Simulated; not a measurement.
# How long does r²SCAN take for K4SI2?

The system is a crystal of composition K4SI2. A run at the r²SCAN level (7 atoms, 6×6×6 k mesh) took 79 s, on 1 thread of an Intel Xeon 6975P-C (Granite Rapids), building on an earlier run.

Cell: 7 atoms, space group I4/mmm, edges of 10.052 Å, angles of 145.5°, 145.5° and 49.6°, 46.35 Å³ per atom. Single points, computed with an electronic-structure code. Settings: a 6×6×6 k mesh; no spin polarisation. Each run used 1 thread of an Intel Xeon 6975P-C (Granite Rapids).
- PBE (plane waves to 420 eV with PAW; also forces, stress, bands on a path, DOS, Bader charges, populations and fields on a grid): 1.9 min; gap 1.65 eV, pressure 0.0 GPa
- r²SCAN (plane waves to 500 eV with PAW; started from an earlier run; also analysis of states): 79 s; gap 2.07 eV

No ratio is drawn from the two times, since the runs differ in settings.

The r²SCAN run was launched with `dft run input.yaml --threads 1 --pin off --max-ram 2560MiB --backend cpu --events-out ev --progress --plain --runs-dir out`.

Times are wall-clock times, each measured once on a shared host, where other jobs can slow it. The times of the program are those of a development build of December 2026. Gaps are read on the k mesh, which can miss the band edges. Results belong to these settings; their convergence is not shown here.
